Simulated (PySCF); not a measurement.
How long does PBE0 take for C4H12P2?

C4H12P2 (SMILES C=P(C)(P)CC) has 18 atoms, and is taken here as neutral and with spin multiplicity 1. An NMR calculation at the PBE0/pcSseg-1 level (176 basis functions) took 27 s in PySCF, on 1 thread of an Intel Xeon Platinum 8488C (Sapphire Rapids). Every run below took under a minute.

Neighbour distances include: P–P 2.31 Å, C–P 1.67 to 1.83 Å, C–C 1.52 Å, P–H 1.43 Å. NMR calculations, computed with PySCF 2.14.0 (with in-house routines). Settings: pcSseg-1 (176 functions); density fitting. Each one ran with 1 thread of an Intel Xeon Platinum 8488C (Sapphire Rapids).

Method    Mean C shielding (ppm)  Mean H shielding (ppm)  HOMO–LUMO gap (eV)  Wall time  Notes
PBE0      167.4                   29.86                   5.22                27 s       continuum solvent, cyclohexane
mPW1PW91  165.8                   29.94                   5.13                28 s

No ratio is drawn from the two times, since the runs differ in settings.

Times are wall-clock times, each measured once on a host shared with other jobs, which makes it rough. Results belong to these settings; their convergence is not shown here.
